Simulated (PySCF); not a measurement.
# C6H11FO: results and run times by method

C6H11FO (SMILES COCC(C)=CCF) has 19 atoms, and is taken here as neutral and with spin multiplicity 1. An NMR calculation at the PBE0/pcSseg-1 level (191 basis functions) took 31 s in PySCF, on 1 thread of an Intel Xeon at 2.8 GHz. Every run below took under five minutes.

Neighbour distances: C–F 1.38 Å, C–O 1.41 Å, C–C 1.33 to 1.51 Å, C–H 1.08 to 1.10 Å. NMR calculations, computed with PySCF 2.14.0 (with in-house routines). Settings: density fitting. Each run used 1 thread of an Intel Xeon at 2.8 GHz.

| Method | Basis | Mean C shielding (ppm) | Mean H shielding (ppm) | HOMO–LUMO gap (eV) | Wall time | Notes |
| --- | --- | --- | --- | --- | --- | --- |
| LDA | ANO-RCC-VDZP (167 functions) | 100.6 | 27.46 | 4.45 | 2.2 min | also field gradients and a triplet excitation |
| PBE | pcSseg-1 (191 functions) | 94.3 | 27.84 | 4.50 | 47 s |  |
| PBE0 | pcSseg-1 (191 functions) | 99.9 | 28.01 | 7.12 | 31 s | also field gradients |

No ratio to PBE/pcSseg-1 is drawn for PBE0/pcSseg-1, since the runs differ in settings.

Each time is the wall time of a single run on a shared host, where other jobs can slow it. Results belong to these settings; their convergence is not shown here.
